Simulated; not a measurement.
# How long does CCSD(T) take for CH9InOSi2?

CH9InOSi2 has 14 atoms, and is taken here with a charge of +1 and with spin multiplicity 2. A run at the CCSD(T)/def2-TZVPP level (322 basis functions) took 39 s, on one NVIDIA H100 GPU and 2 threads of an AMD EPYC 7R13 (Zen 3). Every run below took under a minute.

Neighbour distances include: In–C 2.22 Å, Si–O 1.63 Å, Si–C 1.87 Å, C–O 1.44 Å. Single points, run with an electronic-structure code. Settings: unrestricted; core potential. Hardware for each run: one NVIDIA H100 GPU and 2 threads of an AMD EPYC 7R13 (Zen 3).

| Method | Basis | Energy (hartree) | Correlation energy (hartree) | Wall time | Notes |
| --- | --- | --- | --- | --- | --- |
| PBE-D4 | def2-TZVPP (322 functions) | −887.15264 | – | 21 s |  |
| r²SCAN-D4 | def2-TZVPP (322 functions) | −887.54758 | – | 21 s |  |
| B3LYP-D4 | def2-TZVPP (322 functions) | −887.72509 | – | 17 s |  |
| PBE0-D4 | def2-TZVPP (322 functions) | −887.21368 | – | 15 s |  |
| ωB97M-V | def2-TZVPP (322 functions) | −887.42475 | – | 18 s |  |
| B2PLYP | def2-TZVPP (322 functions) | −887.03466 | – | 16 s | 16 frozen orbitals |
| MP2 | def2-QZVPP (606 functions) | −885.98708 | −1.16115 | 18 s | 16 frozen orbitals |
| CCSD(T) | def2-TZVPP (322 functions) | −885.82273 | −1.02287 | 39 s | 16 frozen orbitals |

No ratio to PBE-D4/def2-TZVPP is drawn for the higher levels, because of different settings or searches for a lower state. A busy host probably lengthened several of these runs.

The CCSD(T)/def2-TZVPP run was launched with `dft run in.yaml --threads 2 --pin off --events-out ev --progress --plain --max-ram 32768MiB --backend cuda --devices 0, --max-vram 18GiB`.

Each time is the wall time of a single run on a shared host, where other jobs can slow it. Other jobs may have used the GPU too. The times of the program are those of a development build of December 2026. Unless noted, its times include a search for a lower state from other starts. Results belong to these settings; their convergence is not shown here.
